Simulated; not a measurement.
C2Nb2: results and run times by method

C2Nb2 has 4 atoms, and is taken here as neutral and with spin multiplicity 5, which need not be its ground state. A run at the RPA@PBE/def2-TZVP level (142 basis functions) finished in 5.0 s, on 4 threads of an Arm Neoverse V1, building on an earlier run.

Neighbour distances: Nb–Nb 2.65 Å, Nb–C 1.96 Å. Single points, computed with an electronic-structure code. Settings: unrestricted; no search from other starts. Each one ran with 4 threads of an Arm Neoverse V1.

Method     Basis                      Energy (hartree)  Correlation energy (hartree)  Wall time  Notes
BLYP-D4    def2-TZVP (142 functions)  −189.90646        –                             3.8 s      core potential; started from an earlier run
PBE-D4     def2-TZVP (142 functions)  −189.92564        –                             3.3 s      core potential; started from an earlier run
r²SCAN-D4  def2-TZVP (142 functions)  −189.97461        –                             15 s       core potential; started from an earlier run
HF         STO-3G (64 functions)      −7506.54477       –                             2.7 s
HSE06-D4   def2-TZVP (142 functions)  −189.82404        –                             8.5 s      core potential; started from an earlier run
PBE0-D4    def2-TZVP (142 functions)  −189.82786        –                             8.5 s      core potential; started from an earlier run
ωB97M-V    def2-TZVP (142 functions)  −189.70618        –                             47 s       core potential; started from an earlier run
PBE-QIDH   def2-TZVP (142 functions)  −189.65426        –                             9.0 s      2 frozen orbitals; core potential; started from an earlier run
RPA@PBE    def2-TZVP (142 functions)  −189.68420        −1.54521                      5.0 s      2 frozen orbitals; core potential; started from an earlier run

No ratio to PBE-D4/def2-TZVP is drawn for the higher levels, because of a start from an earlier run. ⟨S²⟩ of the unrestricted determinant reaches 7.29, against 6.00 for a pure spin state.

The RPA@PBE/def2-TZVP run was launched with:
    dft run in.yaml --threads 4 --pin off --events-out ev --progress --plain --max-ram 3916MiB

Each time is the wall time of a single run on a shared host, where other jobs can slow it. The times of the program are those of a development build of December 2026. The results hold for the settings shown, and need not be converged.
